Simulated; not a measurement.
# AgBiI4: results and run times by method

The system is a crystal of composition AgBiI4. A relaxation of cell and atoms at the r²SCAN+rVV10 level (6 atoms, 4×4×4 k mesh) took 2.7 min, on 2 threads of an Arm Neoverse V2.

Starting cell: 6 atoms, space group I4, edges of 6.665 Å, angles of 110.2°, 110.2° and 108.1°, 37.96 Å³ per atom. Relaxation of cell and atoms, computed with an electronic-structure code. Settings: plane waves to 500 eV with PAW; a 4×4×4 k mesh; no spin polarisation. r²SCAN+rVV10 took 2.7 min on 2 threads of an Arm Neoverse V2. Result: relaxed volume 37.68 Å³/atom, gap 0.60 eV.

Starting cell: 6 atoms, space group P1, edges of 6.711, 6.628 and 6.712 Å, angles of 108.4°, 110.9° and 109.3°, 38.21 Å³ per atom. Relaxation of cell and atoms, run with an electronic-structure code. Settings: plane waves to 420 eV with PAW; a 4×4×4 k mesh; no spin polarisation. PBEsol took 20 min on 2 threads of an Arm Neoverse V1. Result: relaxed volume 38.53 Å³/atom, gap 1.08 eV.

The r²SCAN+rVV10 run was launched with `dft run input.yaml --threads 2 --pin off --max-ram 2211MiB --backend cpu --events-out ev --progress --plain --runs-dir out`.

Each time is the wall time of a single run on a host shared with other jobs, which makes it rough. The times of the program are those of a development build of December 2026. Gaps are read on the k mesh, which can miss the band edges. The results hold for the settings shown, and need not be converged.
